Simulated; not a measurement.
# What r²SCAN and CCSD(T) cost for C3H10GaN

C3H10GaN (SMILES CC=[CH][GaH2-][NH3+]) has 15 atoms, and is taken here as neutral and with spin multiplicity 1. A run at the CCSD(T)/def2-SVP level (138 basis functions) took 17 s, on 4 threads of an Arm Neoverse V2. Every run below took under a minute.

Neighbour distances include: Ga–N 2.20 Å, Ga–C 1.99 Å, C–C 1.35 to 1.50 Å, Ga–H 1.59 Å. Single points, computed with an electronic-structure code. Each run used 4 threads of an Arm Neoverse V2.
- MP2 (def2-TZVPP, 312 functions; 13 frozen orbitals): 5.4 s; energy −2098.15887 hartree, correlation energy −0.97852 hartree
- CCSD(T) (def2-SVP, 138 functions; 13 frozen orbitals): 17 s; energy −2097.64169 hartree, correlation energy −0.90420 hartree

No ratio is drawn from the two times, since the runs differ in settings.

Another geometry was used too. Neighbour distances include: Ga–N 2.18 Å, Ga–C 1.99 Å, C–C 1.33 to 1.50 Å, Ga–H 1.55 to 1.56 Å. Single point, computed with an electronic-structure code. Settings: def2-SVP (138 functions); no search from other starts. r²SCAN-D4 took 1.5 s on 4 threads of an Arm Neoverse V2. Result: energy −2099.43690 hartree.

The CCSD(T)/def2-SVP run was launched with `dft run input.yaml --threads 4 --pin off --max-ram 7830MiB --events-out events.jsonl --progress --plain --runs-dir runs`.

Times are wall-clock times, each measured once on a shared host, where other jobs can slow it. The times of the program are those of a development build of December 2026. Unless noted, its times include a search for a lower state from other starts. The results hold for the settings shown, and need not be converged.
